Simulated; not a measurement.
# What PBE and CCSD(T) cost for Pt2Au3

Pt2Au3 has 5 atoms, and is taken here with a charge of +1 and with spin multiplicity 1. A run at the CCSD(T)/def2-SVP level (160 basis functions) needed 8.1 min, on 4 threads of an Intel Xeon at 2.5 GHz, building on an earlier run. Every run below took under ten minutes.

Neighbour distances: Pt–Au 2.66 Å, Pt–Pt 2.87 Å. Single points, computed with an electronic-structure code. Settings: no search from other starts; core potential; started from an earlier run. Hardware for each run: 4 threads of an Intel Xeon at 2.5 GHz.

| Method | Basis | Energy (hartree) | Correlation energy (hartree) | HOMO–LUMO gap (eV) | Wall time | Notes |
| --- | --- | --- | --- | --- | --- | --- |
| LDA | def2-TZVP (200 functions) | −644.81663 | – | 0.67 | 5.5 s |  |
| PBE-D4 | def2-TZVP (200 functions) | −645.95553 | – | 0.72 | 8.5 s | also forces |
| r²SCAN-D4 | def2-TZVP (200 functions) | −645.99442 | – | 0.87 | 13 s |  |
| B3LYP-D4 | def2-TZVP (200 functions) | −645.94969 | – | 1.93 | 14 s |  |
| BHLYP-D4 | def2-TZVP (200 functions) | −644.99629 | – | 3.90 | 16 s |  |
| PBE0-D4 | def2-TZVP (200 functions) | −645.67806 | – | 2.32 | 10 s |  |
| MP2 | def2-TZVP (200 functions) | −643.19387 | −2.18918 | – | 17 s | no frozen orbitals |
| CCSD(T) | def2-SVP (160 functions) | −642.70852 | −1.73961 | – | 8.1 min | no frozen orbitals |

No ratio to PBE-D4/def2-TZVP is drawn for the higher levels, since the runs differ in settings.

Another geometry was used too. Neighbour distances: Pt–Au 2.38 to 2.88 Å, Pt–Pt 2.89 Å. The geometry need not be a minimum. Single point, run with an electronic-structure code. Settings: def2-mTZVP (180 functions); core potential. RPA@HF (no frozen orbitals) took 58 s on 4 threads of an Intel Xeon at 2.5 GHz. Result: energy −641.95723 hartree, correlation energy −1.02353 hartree.

The CCSD(T)/def2-SVP run was launched with `dft run in.yaml --threads 4 --pin off --events-out ev --progress --plain --max-ram 4787MiB`.

Each time is the wall time of a single run on a shared host, where other jobs can slow it. The times of the program are those of a development build of December 2026. Unless noted, its times include a search for a lower state from other starts. The results hold for the settings shown, and need not be converged.
